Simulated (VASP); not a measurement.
CoS: results and run times by method

The system is a crystal of composition CoS. A relaxation of cell and atoms at the r²SCAN level (2 atoms, 15×15×15 k mesh) finished in 11 min in VASP, with 1 MPI rank on an Intel Xeon.

Cell: 2 atoms, space group Pm-3m, edges of 3.110 Å, angles of 90°, 15.04 Å³ per atom. Single points with populations, run with VASP 6.6.1. Settings: plane waves to 600 eV with PAW (Co, S); spin-polarised.

Method    k mesh  Gap (eV)  Pressure (GPa)  Net moment (μB)  Wall time  Hardware                      Notes
PBE       9×9×9   none      −19.1           1.24             35 s       1 MPI rank, AMD EPYC (Zen 5)
PBEsol+U  6×6×6   none      −1.0            3.00             45 s       1 MPI rank, AMD EPYC (Zen 3)  U = 7 eV on Co

No cost ratio is given, since the runs differ in hardware and settings.

Starting cell: 2 atoms, space group Pm-3m, edges of 2.714 Å, angles of 90°, 10.00 Å³ per atom. Relaxation of cell and atoms, run with VASP 6.6.1. Further output: populations. Settings: plane waves to 660 eV with PAW (Co, S); a 15×15×15 k mesh; spin-polarised. r²SCAN took 11 min with 1 MPI rank on an Intel Xeon. Result: relaxed volume 11.64 Å³/atom, no gap.

The time of r²SCAN includes a first relaxation with PBE, which took 4.4 min.

Each step of the r²SCAN run was launched with:
    mpirun -np 1 vasp_std > vasp.out

Times are wall-clock times, each measured once on a host shared with other jobs, which makes it rough. Some runs may not have reached the lowest state. Results belong to these settings; their convergence is not shown here.
